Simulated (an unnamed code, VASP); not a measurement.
# Sr2GeO4: results and run times by method

The system is a periodic cell of composition Sr2GeO4. A run at the r²SCAN level (28 atoms, 4×3×2 k mesh) finished in 2.8 min in the unnamed code, on 1 thread of an Intel Xeon Platinum 8488C (Sapphire Rapids).

Cell: 28 atoms, space group P2_1/c, edges of 5.849, 7.226 and 11.110 Å, angles of 90°, 117° and 90°, 14.95 Å³ per atom. Single points with forces, stress, populations and field gradients, run with the unnamed code. Settings: a 4×3×2 k mesh; no spin polarisation. Each run used 1 thread of an Intel Xeon Platinum 8488C (Sapphire Rapids).

| Method | Basis | Gap (eV) | Pressure (GPa) | Largest force (eV/Å) | Wall time |
| --- | --- | --- | --- | --- | --- |
| PBE | PAW, 420 eV | 3.82 | 3.4 | 0.472 | 99 s |
| r²SCAN | PAW, 500 eV | 4.47 | −0.5 | 0.096 | 2.8 min |

No cost ratio is given, since the runs differ in settings.

The cell is the same as above. Single point with forces, stress and field gradients, computed with VASP 6.6.1. Settings: plane waves to 580 eV with PAW (Ge_d, O, Sr_sv); a 4×3×2 k mesh; no spin polarisation. r²SCAN result: gap 4.45 eV, pressure 0.1 GPa, largest force 0.021 eV/Å.

The r²SCAN (unnamed code) run was launched with `dft run input.yaml --threads 1 --pin off --max-ram 2560MiB --backend cpu --events-out ev --progress --plain --runs-dir out`.

Times are wall-clock times, each measured once on a shared host, where other jobs can slow it. The unnamed code was a development build of December 2026, and later builds may differ in speed. Gaps are read on the k mesh, which can miss the band edges. Results belong to these settings; their convergence is not shown here.
